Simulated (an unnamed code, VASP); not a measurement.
# What r²SCAN cost for CaPbCl6

The system is a crystal of composition CaPbCl6. A relaxation of cell and atoms at the r²SCAN+rVV10 level (8 atoms, 4×4×4 k mesh) needed 75 s in the unnamed code, on 4 threads of an Arm Neoverse V2.

Starting cell: 8 atoms, space group Amm2, edges of 5.081, 5.949 and 5.949 Å, angles of 83.3°, 90° and 90°, 22.33 Å³ per atom. Relaxation of cell and atoms, computed with the unnamed code. Settings: plane waves to 500 eV with PAW; a 4×4×4 k mesh; no spin polarisation. r²SCAN+rVV10 took 75 s on 4 threads of an Arm Neoverse V2. Result: relaxed volume 22.94 Å³/atom, no gap.

The cell is the same as at the start above. Single point with forces and stress, run with VASP 6.6.1. Settings: plane waves to 520 eV with PAW (Ca_sv, Cl, Pb_d); a 4×4×4 k mesh; no spin polarisation; PBEsol. Result: no gap, pressure 0.0 GPa, largest force 0.017 eV/Å.

The r²SCAN+rVV10 run was launched with `dft run input.yaml --threads 4 --pin off --max-ram 4608MiB --backend cpu --events-out ev --progress --plain --runs-dir out`.

Each time is the wall time of a single run on a shared host, where other jobs can slow it. The times of the unnamed code are those of a development build of December 2026. Results belong to these settings; their convergence is not shown here.
